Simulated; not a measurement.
# How long does r²SCAN take for CHClFSi2?

CHClFSi2 (SMILES [CH]=[Si](Cl)[Si]F) has 6 atoms, and is taken here as neutral and with spin multiplicity 2. A run at the r²SCAN-D4/def2-SVP level (87 basis functions) took 4.8 s, on 2 threads of an Arm Neoverse V2.

Neighbour distances include: Si–Cl 2.09 Å, Si–Si 2.27 Å, Si–F 1.64 Å, Si–C 1.73 Å. Single points, computed with an electronic-structure code. Settings: unrestricted. Each run used 2 threads of an Arm Neoverse V2.

| Method | Basis | Energy (hartree) | Wall time | Notes |
| --- | --- | --- | --- | --- |
| r²SCAN-D4 | def2-SVP (87 functions) | −1177.08209 | 4.8 s | no search from other starts |
| HF | STO-3G (38 functions) | −1161.72766 | 1.3 s |  |

No cost ratio is given, since the runs differ in settings. ⟨S²⟩ of the unrestricted determinant reaches 1.52, against 0.75 for a pure spin state.

The r²SCAN-D4/def2-SVP run was launched with `dft run input.yaml --threads 2 --pin off --max-ram 4350MiB --events-out events.jsonl --progress --plain --runs-dir runs`.

Times are wall-clock times, each measured once on a host shared with other jobs, which makes it rough. The program was a development build of December 2026, and later builds may differ in speed. Unless noted, its times include a search for a lower state from other starts. Results belong to these settings; their convergence is not shown here.
